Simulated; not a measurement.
# Timings for WRh2O6: PBE and r²SCAN

The system is a crystal of composition WRh2O6. A run at the r²SCAN level (18 atoms, 7×7×4 k mesh) needed 59 s, on 1 thread of an Intel Xeon 6975P-C (Granite Rapids). Every run below took under a minute.

Cell: 18 atoms, space group P4_2/mnm, edges of 4.628, 4.628 and 9.479 Å, angles of 90°, 11.28 Å³ per atom. Single points with forces, stress, populations and field gradients, run with an electronic-structure code. Settings: a 7×7×4 k mesh; no spin polarisation. Hardware for each run: 1 thread of an Intel Xeon 6975P-C (Granite Rapids).

| Method | Basis | Gap (eV) | Pressure (GPa) | Largest force (eV/Å) | Wall time |
| --- | --- | --- | --- | --- | --- |
| PBE | PAW, 420 eV | none | −8.3 | 1.731 | 34 s |
| r²SCAN | PAW, 500 eV | none | −14.7 | 2.121 | 59 s |

No ratio is drawn from the two times, since the runs differ in settings. The forces show that the atoms are well away from equilibrium.

The r²SCAN run was launched with `dft run input.yaml --threads 1 --pin off --max-ram 2560MiB --backend cpu --events-out ev --progress --plain --runs-dir out`.

Each time is the wall time of a single run on a host shared with other jobs, which makes it rough. The times of the program are those of a development build of December 2026. The results hold for the settings shown, and need not be converged.
